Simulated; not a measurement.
# Timings for C4HClF3NS: r²SCAN, CCSD(T) and more

C4HClF3NS (SMILES FC(F)(F)c1scnc1Cl) has 11 atoms, and is taken here as neutral and with spin multiplicity 1. A run at the CCSD(T)/def2-SVP level (153 basis functions) took 2.9 min, on 2 threads of an Intel Xeon at 2.5 GHz (Skylake/Cascade Lake). Every run below took under five minutes.

Neighbour distances include: C–Cl 1.72 Å, C–S 1.74 Å, C–F 1.35 to 1.36 Å, C–N 1.31 to 1.36 Å. Single points, run with an electronic-structure code. Each run used 2 threads of an Intel Xeon at 2.5 GHz (Skylake/Cascade Lake).

| Method | Basis | Energy (hartree) | Correlation energy (hartree) | Wall time | Notes |
| --- | --- | --- | --- | --- | --- |
| MP2 | def2-TZVPP (346 functions) | −1363.98339 | −1.92426 | 65 s | 18 frozen orbitals |
| CCSD(T) | def2-SVP (153 functions) | −1362.72783 | −1.57840 | 2.9 min | 18 frozen orbitals |

No ratio is drawn from the two times, since the runs differ in settings.

Another geometry was used too. Neighbour distances include: C–Cl 1.69 Å, C–S 1.72 to 1.73 Å, C–F 1.34 Å, C–N 1.28 to 1.35 Å. Single point, computed with an electronic-structure code. Settings: def2-SVP (153 functions); no search from other starts. r²SCAN-D4 took 7.5 s on 2 threads of an Intel Xeon at 2.5 GHz (Skylake/Cascade Lake). Result: energy −1364.75529 hartree, HOMO–LUMO gap 4.29 eV.

The CCSD(T)/def2-SVP run was launched with `dft run input.yaml --threads 2 --pin off --max-ram 5220MiB --events-out events.jsonl --progress --plain --runs-dir runs`.

Times are wall-clock times, each measured once on a host shared with other jobs, which makes it rough. The times of the program are those of a development build of December 2026. Unless noted, its times include a search for a lower state from other starts. Results belong to these settings; their convergence is not shown here.
